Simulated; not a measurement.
# What PBE and CCSD(T) cost for CH3OS

CH3OS has 6 atoms, and is taken here with a charge of +1 and with spin multiplicity 1. A run at the CCSD(T)/def2-TZVPP level (146 basis functions) took 10 s, on 2 threads of an AMD EPYC 7B13 (Zen 3).

Neighbour distances: S–O 1.43 Å, C–S 1.73 Å, C–H 1.09 to 1.10 Å. Single points, run with an electronic-structure code. Settings: def2-TZVPP (146 functions). Each one ran with 2 threads of an AMD EPYC 7B13 (Zen 3).
- PBE-D4: 0.95 s; energy −512.72764 hartree
- r²SCAN-D4: 1.6 s; energy −512.93194 hartree
- B3LYP-D4: 1.2 s; energy −513.04029 hartree
- PBE0-D4: 1.1 s; energy −512.75090 hartree, HOMO–LUMO gap 4.43 eV
- ωB97M-V: 3.3 s; energy −512.95263 hartree
- CCSD(T) (7 frozen orbitals): 10 s; energy −512.33057 hartree, correlation energy −0.62559 hartree

With matching settings and hardware, ωB97M-V took about 2.1 times as long as r²SCAN-D4, and CCSD(T) about 6.4 times.

The CCSD(T) run was launched with `dft run in.yaml --threads 2 --pin off --events-out ev --progress --plain --max-ram 4352MiB`.

Each time is the wall time of a single run on a shared host, where other jobs can slow it. The program was a development build of December 2026, and later builds may differ in speed. Unless noted, its times include a search for a lower state from other starts. Results belong to these settings; their convergence is not shown here.
